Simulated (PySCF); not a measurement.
# C2H9B2NO2 at 2 levels of theory: results, times and hardware

C2H9B2NO2 (SMILES COB(BN)OC) has 16 atoms, and is taken here as neutral and with spin multiplicity 1. An NMR calculation at the PBE0/pcSseg-1 level (164 basis functions) finished in 39 s in PySCF, on 1 thread of an Arm Neoverse N1.

Neighbour distances include: C–O 1.40 Å, B–O 1.36 to 1.37 Å, B–N 1.39 Å, B–B 1.72 Å. NMR calculations, run with PySCF 2.14.0 (with in-house routines). Settings: pcSseg-1 (164 functions); density fitting. Hardware for each run: 1 thread of an Arm Neoverse N1.
- B97-2: 32 s; mean C shielding 131.0 ppm, mean H shielding 27.18 ppm, HOMO–LUMO gap 6.84 eV
- PBE0 (continuum solvent, dimethylsulfoxide): 39 s; mean C shielding 131.8 ppm, mean H shielding 26.86 ppm, HOMO–LUMO gap 7.09 eV

No ratio is drawn from the two times, since the runs differ in settings.

Times are wall-clock times, each measured once on a host shared with other jobs, which makes it rough. Results belong to these settings; their convergence is not shown here.
